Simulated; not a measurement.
# What PBE and CCSD(T) cost for Ga2PF3

Ga2PF3 has 6 atoms, and is taken here as neutral and with spin multiplicity 1. A run at the CCSD(T)/def2-SVP level (124 basis functions) took 18 s, on 4 threads of an Arm Neoverse V1, building on an earlier run. Every run below took under a minute.

Neighbour distances: Ga–P 2.23 Å, Ga–F 1.92 to 2.08 Å, P–F 1.67 Å. Single points, computed with an electronic-structure code. Settings: no search from other starts; started from an earlier run. Each one ran with 4 threads of an Arm Neoverse V1.
- PBE-D4 (def2-TZVP, 226 functions; also forces): 3.1 s; energy −4489.86033 hartree, HOMO–LUMO gap 1.71 eV, dipole 5.04 D
- r²SCAN-D4 (def2-TZVP, 226 functions): 5.5 s; energy −4490.69398 hartree, HOMO–LUMO gap 2.04 eV
- BHLYP-D4 (def2-TZVP, 226 functions): 5.5 s; energy −4490.70754 hartree, HOMO–LUMO gap 4.89 eV
- PBE0-D4 (def2-TZVP, 226 functions): 5.5 s; energy −4489.94357 hartree, HOMO–LUMO gap 3.37 eV
- ωB97X-V (def2-TZVP, 226 functions): 11 s; energy −4490.33919 hartree, HOMO–LUMO gap 7.32 eV
- CCSD(T) (def2-SVP, 124 functions; 26 frozen orbitals): 18 s; energy −4485.90985 hartree, correlation energy −1.09891 hartree

No ratio to PBE-D4/def2-TZVP is drawn for the higher levels, since the runs differ in settings.

The CCSD(T)/def2-SVP run was launched with `dft run in.yaml --threads 4 --pin off --events-out ev --progress --plain --max-ram 4787MiB`.

Times are wall-clock times, each measured once on a host shared with other jobs, which makes it rough. The program was a development build of December 2026, and later builds may differ in speed. The results hold for the settings shown, and need not be converged.
